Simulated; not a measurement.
# How long does CCSD(T) take for ZnBH3S?

ZnBH3S has 6 atoms, and is taken here as neutral and with spin multiplicity 1. A run at the CCSD(T)/def2-TZVPP level (179 basis functions) needed 51 s, on 2 threads of an Arm Neoverse V2. Every run below took under a minute.

Neighbour distances: Zn–S 2.03 Å, Zn–B 2.18 Å, B–H 1.18 to 1.22 Å. Single points, run with an electronic-structure code. Settings: def2-TZVPP (179 functions). Each run used 2 threads of an Arm Neoverse V2.

| Method | Energy (hartree) | Correlation energy (hartree) | HOMO–LUMO gap (eV) | Wall time | Notes |
| --- | --- | --- | --- | --- | --- |
| PBE-D4 | −2203.71857 | – | – | 3.6 s |  |
| r²SCAN-D4 | −2204.13940 | – | – | 8.5 s |  |
| B3LYP-D4 | −2204.27798 | – | – | 3.0 s |  |
| PBE0-D4 | −2203.76548 | – | 1.92 | 3.5 s |  |
| ωB97M-V | −2204.04120 | – | – | 11 s |  |
| CCSD(T) | −2202.51881 | −0.81853 | – | 51 s | 15 frozen orbitals |

On like hardware and at like settings, r²SCAN-D4 took about 2.4 times as long as PBE-D4, ωB97M-V about 3.1 times and CCSD(T) about 14 times.

The CCSD(T) run was launched with `dft run in.yaml --threads 2 --pin off --events-out ev --progress --plain --max-ram 4352MiB`.

Each time is the wall time of a single run on a shared host, where other jobs can slow it. The times of the program are those of a development build of December 2026. Unless noted, its times include a search for a lower state from other starts. Results belong to these settings; their convergence is not shown here.
